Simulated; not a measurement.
The cost of calculations on CH5ClSi

CH5ClSi has 8 atoms, and is taken here as neutral and with spin multiplicity 1. A geometry optimisation at the CAM-B3LYP/6-31G* level (63 basis functions) took 5.0 s, on 2 threads of an Intel Xeon 6975P-C (Granite Rapids). Every run below took under a minute.

Neighbour distances at the start: Si–Cl 2.11 Å, Si–H 1.52 Å, C–H 1.08 to 1.09 Å. No bond of normal length joins SiHCl and CH4, which come within 2.72 Å. Geometry optimisation, computed with an electronic-structure code. Settings: 6-31G* (63 functions). CAM-B3LYP took 5.0 s on 2 threads of an Intel Xeon 6975P-C (Granite Rapids). Result: energy −790.74476 hartree, dipole 1.68 D.

Neighbour distances at the start: Si–Cl 2.12 Å, Si–H 1.56 Å, C–H 1.11 Å. No bond of normal length joins SiHCl and CH4, which come within 2.32 Å. Geometry optimisation, computed with an electronic-structure code. Settings: def2-SVP (75 functions). PBE-D4 took 18 s on 1 thread of an Intel Xeon Platinum 8175M (Skylake). Result: energy −790.12449 hartree, dipole 1.43 D.

The CAM-B3LYP/6-31G* run was launched with:
    dft run input.yaml --threads 2 --pin off --max-ram 3072MiB --backend cpu --events-out ev --progress --plain --runs-dir out

Each time is the wall time of a single run on a shared host, where other jobs can slow it. The times of the program are those of a development build of December 2026. Unless noted, its times include a search for a lower state from other starts. Results belong to these settings; their convergence is not shown here.
